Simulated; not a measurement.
# Timings for CHClI: PBE, CCSD(T) and more

CHClI has 4 atoms, and is taken here with a charge of −1 and with spin multiplicity 1. A run at the CCSD(T)/def2-TZVPPD level (164 basis functions) needed 62 s, on 2 threads of an Arm Neoverse V2. Every run below took under five minutes.

Neighbour distances: C–I 2.43 Å, C–Cl 1.73 Å, I–H 1.88 Å. Single points, computed with an electronic-structure code. Settings: def2-TZVPPD (164 functions); core potential. Each run used 2 threads of an Arm Neoverse V2.
- PBE-D4: 3.0 s; energy −796.27782 hartree
- r²SCAN-D4: 6.0 s; energy −796.57616 hartree
- B3LYP-D4: 3.8 s; energy −796.63551 hartree
- PBE0-D4: 3.7 s; energy −796.32604 hartree, HOMO–LUMO gap 1.98 eV
- ωB97M-V: 26 s; energy −796.44751 hartree
- CCSD(T) (10 frozen orbitals): 62 s; energy −795.36654 hartree, correlation energy −0.90075 hartree

With matching settings and hardware, r²SCAN-D4 took about 2.0 times as long as PBE-D4, ωB97M-V about 8.8 times and CCSD(T) about 21 times.

The CCSD(T) run was launched with `dft run in.yaml --threads 2 --pin off --events-out ev --progress --plain --max-ram 4352MiB`.

Each time is the wall time of a single run on a host shared with other jobs, which makes it rough. The program was a development build of December 2026, and later builds may differ in speed. Unless noted, its times include a search for a lower state from other starts. Results belong to these settings; their convergence is not shown here.
